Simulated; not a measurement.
CF4 at 2 levels of theory: results, times and hardware

The system is a crystal of composition CF4. A relaxation of cell and atoms at the r²SCAN+rVV10 level (5 atoms, 10×10×10 k mesh) needed 5.2 min, on 2 threads of an Intel Xeon at 2.5 GHz (Skylake/Cascade Lake). Every run below took under ten minutes.

Starting cell: 5 atoms, space group I4/m, edges of 5.331 Å, angles of 92.5°, 92.5° and 155.8°, 12.14 Å³ per atom. Relaxation of cell and atoms, run with an electronic-structure code. Further output: fields on a grid. Settings: plane waves to 500 eV with PAW; a 10×10×10 k mesh; no spin polarisation. r²SCAN+rVV10 took 5.2 min on 2 threads of an Intel Xeon at 2.5 GHz (Skylake/Cascade Lake). Result: relaxed volume 9.37 Å³/atom, gap 0.26 eV.

Starting cell: 5 atoms, space group I4/m, edges of 4.503 Å, angles of 99.2°, 99.2° and 132.8°, 12.28 Å³ per atom. Relaxation of cell and atoms, run with an electronic-structure code. Settings: plane waves to 420 eV with PAW; an 8×8×8 k mesh; no spin polarisation. PBEsol took 4.6 min on 2 threads of an Intel Xeon at 2.5 GHz (Skylake/Cascade Lake). Result: relaxed volume 12.14 Å³/atom, gap 0.04 eV.

The r²SCAN+rVV10 run was launched with:
    dft run input.yaml --threads 2 --pin off --max-ram 2211MiB --backend cpu --events-out ev --progress --plain --runs-dir out

Each time is the wall time of a single run on a host shared with other jobs, which makes it rough. The program was a development build of December 2026, and later builds may differ in speed. Gaps are read on the k mesh, which can miss the band edges. Results belong to these settings; their convergence is not shown here.
